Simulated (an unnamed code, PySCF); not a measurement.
# What r²SCAN and CCSD(T) cost for C5H5FP2

C5H5FP2 (SMILES Cc1pcpcc1F) has 13 atoms, and is taken here as neutral and with spin multiplicity 1. A run at the CCSD(T)/def2-SVP level (145 basis functions) finished in 30 s in the unnamed code, on 4 threads of an Arm Neoverse V1.

Neighbour distances: C–P 1.73 to 1.75 Å, C–F 1.35 Å, C–C 1.39 to 1.51 Å, C–H 1.10 Å. Single points, run with the unnamed code. Each one ran with 4 threads of an Arm Neoverse V1.

| Method | Basis | Energy (hartree) | Correlation energy (hartree) | Wall time | Notes |
| --- | --- | --- | --- | --- | --- |
| MP2 | def2-TZVPP (340 functions) | −974.60498 | −1.34268 | 12 s | 16 frozen orbitals |
| CCSD(T) | def2-SVP (145 functions) | −973.86139 | −1.17226 | 30 s | 16 frozen orbitals |

No cost ratio is given, since the runs differ in settings.

Another geometry was used too. Neighbour distances: C–P 1.73 to 1.75 Å, C–F 1.36 Å, C–C 1.38 to 1.50 Å, C–H 1.08 to 1.09 Å. NMR calculation with field gradients and fields on a grid, run with PySCF 2.14.0 (with in-house routines). Settings: pcSseg-1 (175 functions); density fitting; PBE0. Result: mean C shielding 47.3 ppm, mean H shielding 26.05 ppm, HOMO–LUMO gap 5.15 eV.

Another geometry was used too. Neighbour distances: C–P 1.73 to 1.74 Å, C–F 1.36 Å, C–C 1.38 to 1.50 Å, C–H 1.08 to 1.09 Å. Single point, computed with the unnamed code. Settings: def2-SVP (145 functions); no search from other starts. r²SCAN-D4 took 2.2 s on 4 threads of an Arm Neoverse V1. Result: energy −975.43632 hartree.

The CCSD(T)/def2-SVP run was launched with `dft run input.yaml --threads 4 --pin off --max-ram 7830MiB --events-out events.jsonl --progress --plain --runs-dir runs`.

Times are wall-clock times, each measured once on a shared host, where other jobs can slow it. The unnamed code was a development build of December 2026, and later builds may differ in speed. Unless noted, its times include a search for a lower state from other starts. Results belong to these settings; their convergence is not shown here.
